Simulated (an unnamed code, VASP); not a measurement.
# Timings for Hf7NbO16: PBE, HSE06 and more

The system is a supercell of composition Hf7NbO16 with a charge of −1 per cell. A run at the HSE06 level (24 atoms, 1×1×1 shifted k mesh) needed 77 s in the unnamed code, on 8 threads of an Arm Neoverse V1, building on an earlier run.

Cell: 24 atoms, edges of 7.471, 6.784 and 7.336 Å, angles of 63.8°, 65.7° and 61.7°, 11.83 Å³ per atom. Single points with forces, computed with the unnamed code. Settings: a 1×1×1 shifted k mesh; spin-polarised; total moment held. Each one ran with 8 threads of an Arm Neoverse V1.

| Method | Basis | Gap (eV) | Largest force (eV/Å) | Net moment (μB) | Wall time | Notes |
| --- | --- | --- | --- | --- | --- | --- |
| PBE | PAW (an earlier set), 550 eV | 1.07 | 0.019 | 2.00 | 7.5 s |  |
| r²SCAN | PAW (an earlier set), 500 eV | 1.50 | 0.347 | 2.00 | 13 s |  |
| HSE06 | PAW (an earlier set), 420 eV | 2.49 | 0.395 | 2.00 | 77 s | started from an earlier run; also populations, field gradients and analysis of states |

No ratio to PBE is drawn for r²SCAN or HSE06, since the runs differ in settings.

Cell: 24 atoms, edges of 7.471, 6.784 and 7.336 Å, angles of 63.8°, 65.7° and 61.7°, 11.83 Å³ per atom. Its atoms' positions may differ from those above. Single points with forces and stress, run with VASP 6.6.1. Settings: a 1×1×1 shifted k mesh; no spin polarisation.

| Method | Basis | Largest force (eV/Å) | Notes |
| --- | --- | --- | --- |
| PBE | PAW (Hf_pv, Nb_sv, O), 520 eV | 0.424 |  |
| r²SCAN | PAW (Hf_pv, Nb_sv, O), 580 eV | 0.415 | symmetry off |
| HSE06 | PAW (Hf_pv, Nb_sv, O), 520 eV | 0.614 | PRECFOCK = Fast; symmetry off |

The HSE06 (unnamed code) run was launched with `dft run input.yaml --threads 8 --pin off --max-ram 18841MiB --backend cpu --events-out ev --progress --plain --runs-dir out`.

Each time is the wall time of a single run on a host shared with other jobs, which makes it rough. The times of the unnamed code are those of a development build of December 2026. With spin, its times can include a search for a lower state. Gaps lie between the cell's highest filled and lowest empty level on the k mesh. The 1×1×1 mesh is coarse, and a denser one would cost more. Results belong to these settings; their convergence is not shown here.
